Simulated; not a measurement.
# C8H18GeO2: results and run times by method

C8H18GeO2 has 29 atoms, and is taken here as neutral and with spin multiplicity 3, which need not be its ground state. A run at the PBE0-D4/def2-SVP level (262 basis functions) took 26 s, on 4 threads of an Arm Neoverse V2. Every run below took under a minute.

Neighbour distances include: Ge–O 1.89 Å, Ge–C 1.97 Å, C–O 1.23 to 1.34 Å, C–C 1.51 to 1.53 Å. Single points, run with an electronic-structure code. Settings: def2-SVP (262 functions); unrestricted; no search from other starts. Hardware for each run: 4 threads of an Arm Neoverse V2.

| Method | Energy (hartree) | Wall time | Notes |
| --- | --- | --- | --- |
| PBE-D4 | −2541.52511 | 14 s | started from an earlier run |
| r²SCAN-D4 | −2542.14814 | 27 s | started from an earlier run |
| PBE0-D4 | −2541.63786 | 26 s |  |

No ratio to PBE-D4 is drawn for r²SCAN-D4 or PBE0-D4, because of different settings or a start from an earlier run.

The PBE0-D4 run was launched with `dft run in.yaml --threads 4 --pin off --events-out ev --progress --plain --max-ram 6963MiB`.

Each time is the wall time of a single run on a host shared with other jobs, which makes it rough. The program was a development build of December 2026, and later builds may differ in speed. The results hold for the settings shown, and need not be converged.
